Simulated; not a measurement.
# MgHf32O64 at 2 levels of theory: results, times and hardware

The system is a supercell of composition MgHf32O64. A run at the r²SCAN level (97 atoms, 1×1×1 shifted k mesh) took 5.0 s, on one NVIDIA GB200 GPU and 8 threads of an Arm Neoverse V2. Every run below took under a minute.

Cell: 97 atoms, edges of 10.457, 10.035 and 10.083 Å, angles of 90°, 10.91 Å³ per atom. Single point with forces, populations and analysis of states, run with an electronic-structure code. Settings: plane waves to 500 eV with PAW; a 1×1×1 shifted k mesh; no spin polarisation; symmetry off. r²SCAN took 5.0 s on one NVIDIA GB200 GPU and 8 threads of an Arm Neoverse V2. Result: gap 1.42 eV, largest force 0.177 eV/Å.

Starting cell: 97 atoms, edges of 10.457, 10.035 and 10.083 Å, angles of 90°, 10.91 Å³ per atom. Its atoms' positions may differ from those above. Relaxation of the atoms, run with an electronic-structure code. Further output: populations. Settings: plane waves to 420 eV with PAW; a 1×1×1 shifted k mesh; no spin polarisation; symmetry off. PBEsol took 15 s on one NVIDIA GB200 GPU and 8 threads of an Arm Neoverse V2. Result: gap 0.92 eV.

The r²SCAN run was launched with `dft run in.yaml --threads 8 --pin off --max-ram 118750MiB --runs-dir r --events-out ev --progress --plain --backend cuda --devices 0, --max-vram 170GiB`.

Times are wall-clock times, each measured once on a shared host, where other jobs can slow it. Other jobs may have used the GPU too. The program was a development build of December 2026, and later builds may differ in speed. Gaps lie between the cell's highest filled and lowest empty level on the k mesh. Results belong to these settings; their convergence is not shown here.
